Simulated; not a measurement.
What PBE and RPA@PBE cost for In6P7H20

In6P7H20 has 33 atoms, and is taken here with a charge of +1 and with spin multiplicity 1. A run at the RPA@PBE/def2-SVP level (382 basis functions) needed 21 s, on one NVIDIA H100 GPU and 2 threads of an AMD EPYC 7R13 (Zen 3), building on an earlier run. Every run below took under a minute.

Neighbour distances: In–P 2.54 to 2.69 Å, In–H 1.72 to 1.74 Å, P–H 1.43 Å. Single points, computed with an electronic-structure code. Settings: no search from other starts. Hardware for each run: one NVIDIA H100 GPU and 2 threads of an AMD EPYC 7R13 (Zen 3).

Method     Basis                      Energy (hartree)  Correlation energy (hartree)  HOMO–LUMO gap (eV)  Wall time  Notes
PBE-D4     def2-SVP (382 functions)   −3540.41147       –                             3.79                17 s       core potential; started from an earlier run
r²SCAN-D4  def2-TZVP (679 functions)  −3542.63161       –                             4.15                24 s       density fitting; core potential; started from an earlier run; also forces
HF         STO-3G (245 functions)     −36467.82600      –                             13.44               18 s
PBE0-D4    def2-SVP (382 functions)   −3540.65492       –                             5.56                16 s       core potential; started from an earlier run
ωB97M-V    def2-TZVP (679 functions)  −3541.84472       –                             9.00                26 s       density fitting; core potential; started from an earlier run
MP2        def2-SVP (382 functions)   −3532.70800       −1.42958                      –                   15 s       59 frozen orbitals; core potential; started from an earlier run
RPA@PBE    def2-SVP (382 functions)   −3533.72618       −2.65194                      –                   21 s       59 frozen orbitals; core potential; started from an earlier run

No ratio to PBE-D4/def2-SVP is drawn for the higher levels, because of different settings or a start from an earlier run. A busy host probably lengthened these runs.

The RPA@PBE/def2-SVP run was launched with:
    dft run in.yaml --threads 2 --pin off --events-out ev --progress --plain --max-ram 32768MiB --backend cuda --devices 0, --max-vram 18GiB

Each time is the wall time of a single run on a host shared with other jobs, which makes it rough. Other jobs may have used the GPU too. The program was a development build of December 2026, and later builds may differ in speed. Results belong to these settings; their convergence is not shown here.
